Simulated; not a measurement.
# The cost of calculations on B2H4O2Cl2

B2H4O2Cl2 (SMILES [OH+]=[BH-][OH+][BH-](Cl)Cl) has 10 atoms, and is taken here as neutral and with spin multiplicity 1. A run at the CCSD(T)/def2-SVP level (112 basis functions) finished in 13 s, on 2 threads of an Arm Neoverse V1.

Neighbour distances: B–Cl 1.82 to 1.84 Å, B–O 1.32 to 1.63 Å, O–H 0.97 to 0.98 Å, B–H 1.20 to 1.21 Å. Single points, computed with an electronic-structure code. Each one ran with 2 threads of an Arm Neoverse V1.
- PBE0 (def2-SVPD, 172 functions; also forces): 6.6 s; energy −1122.19675 hartree, HOMO–LUMO gap 7.88 eV, dipole 3.43 D
- MP2 (def2-TZVPP, 264 functions; 14 frozen orbitals): 7.5 s; energy −1121.79594 hartree, correlation energy −1.07660 hartree
- CCSD(T) (def2-SVP, 112 functions; 14 frozen orbitals): 13 s; energy −1121.06034 hartree, correlation energy −0.89107 hartree

No ratio to PBE0/def2-SVPD is drawn for MP2/def2-TZVPP or CCSD(T)/def2-SVP, since the runs differ in settings.

Another geometry was used too. Neighbour distances: B–Cl 1.83 Å, B–O 1.30 to 1.59 Å, O–H 0.96 to 0.97 Å, B–H 1.17 to 1.18 Å. Single point, run with an electronic-structure code. Settings: def2-SVP (112 functions); no search from other starts. r²SCAN-D4 took 2.3 s on 2 threads of an Arm Neoverse V1. Result: energy −1122.53508 hartree, HOMO–LUMO gap 6.34 eV.

The CCSD(T)/def2-SVP run was launched with `dft run input.yaml --threads 2 --pin off --max-ram 5220MiB --events-out events.jsonl --progress --plain --runs-dir runs`.

Each time is the wall time of a single run on a host shared with other jobs, which makes it rough. The times of the program are those of a development build of December 2026. Unless noted, its times include a search for a lower state from other starts. The results hold for the settings shown, and need not be converged.
